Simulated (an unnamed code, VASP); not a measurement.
# What r²SCAN cost for LaTeCl

The system is a crystal of composition LaTeCl. A relaxation of cell and atoms at the r²SCAN+rVV10 level (6 atoms, 6×6×2 k mesh) took 1.7 min in the unnamed code, on 2 threads of an AMD EPYC 7R13 (Zen 3).

Starting cell: 6 atoms, space group P6_3mc, edges of 4.523, 4.523 and 12.014 Å, angles of 90°, 90° and 120°, 35.48 Å³ per atom. Relaxation of cell and atoms, run with the unnamed code. Settings: plane waves to 500 eV with PAW; a 6×6×2 k mesh; no spin polarisation. r²SCAN+rVV10 took 1.7 min on 2 threads of an AMD EPYC 7R13 (Zen 3). Result: relaxed volume 35.29 Å³/atom, gap 2.60 eV.

The cell is the same as at the start above. Single point with forces, stress and fields on a grid, run with VASP 6.6.1. Settings: plane waves to 500 eV with PAW (Cl, La, Te); a 6×6×2 k mesh; no spin polarisation. PBEsol result: gap 2.26 eV, pressure 0.0 GPa, largest force 0.013 eV/Å.

The r²SCAN+rVV10 run was launched with `dft run input.yaml --threads 2 --pin off --max-ram 20275MiB --backend cpu --events-out ev --progress --plain --runs-dir out`.

Each time is the wall time of a single run on a host shared with other jobs, which makes it rough. The unnamed code was a development build of December 2026, and later builds may differ in speed. Gaps are read on the k mesh, which can miss the band edges. The results hold for the settings shown, and need not be converged.
